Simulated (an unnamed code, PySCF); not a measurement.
# C3H2N: results and run times by method

C3H2N (SMILES [CH-]=CC#N) has 6 atoms, and is taken here with a charge of −1 and with spin multiplicity 1. A run at the CCSD(T)/def2-SVPD level (96 basis functions) took 16 s in the unnamed code, on 1 thread of an Intel Xeon at 2.5 GHz (Skylake/Cascade Lake).

Neighbour distances: C–N 1.17 Å, C–C 1.37 to 1.43 Å, C–H 1.10 to 1.12 Å. Single points, computed with the unnamed code. Hardware for each run: 1 thread of an Intel Xeon at 2.5 GHz (Skylake/Cascade Lake).

| Method | Basis | Energy (hartree) | Correlation energy (hartree) | HOMO–LUMO gap (eV) | Wall time | Notes |
| --- | --- | --- | --- | --- | --- | --- |
| PBE0 | def2-TZVPD (166 functions) | −170.06218 | – | 4.80 | 9.0 s | also forces |
| MP2 | def2-TZVPPD (182 functions) | −169.86475 | −0.66231 | – | 11 s | 4 frozen orbitals |
| CCSD(T) | def2-SVPD (96 functions) | −169.62766 | −0.61586 | – | 16 s | 4 frozen orbitals |

No ratio to PBE0/def2-TZVPD is drawn for MP2/def2-TZVPPD or CCSD(T)/def2-SVPD, since the runs differ in settings.

Another geometry was used too. Neighbour distances: C–N 1.17 Å, C–C 1.37 to 1.43 Å, C–H 1.11 to 1.12 Å. Single points, computed with PySCF 2.14.0 (with in-house routines). Settings: density fitting. Hardware for each run: 1 thread of an Arm Neoverse N1.

| Method | Basis | Energy (hartree) | HOMO–LUMO gap (eV) | Notes |
| --- | --- | --- | --- | --- |
| BLYP-D3(BJ) | aug-cc-pVDZ (110 functions) | −170.18666 | 1.95 |  |
| ωB97X-D3(BJ) | def2-TZVPP (152 functions) | −170.38697 | 9.65 | continuum solvent, toluene |

The highest filled level lies above zero in at least one run, where the extra charge is then held only by the finite basis.

Another geometry was used too. Neighbour distances: C–N 1.17 Å, C–C 1.36 to 1.39 Å, C–H 1.10 to 1.14 Å. Single point, computed with the unnamed code. Settings: def2-SVPD (96 functions); no search from other starts. r²SCAN-D4 took 2.9 s on 1 thread of an Intel Xeon at 2.5 GHz (Skylake/Cascade Lake). Result: energy −169.97967 hartree.

The CCSD(T)/def2-SVPD run was launched with `dft run input.yaml --threads 1 --pin off --max-ram 2610MiB --events-out events.jsonl --progress --plain --runs-dir runs`.

Each time is the wall time of a single run on a shared host, where other jobs can slow it. The unnamed code was a development build of December 2026, and later builds may differ in speed. Unless noted, its times include a search for a lower state from other starts. The results hold for the settings shown, and need not be converged.
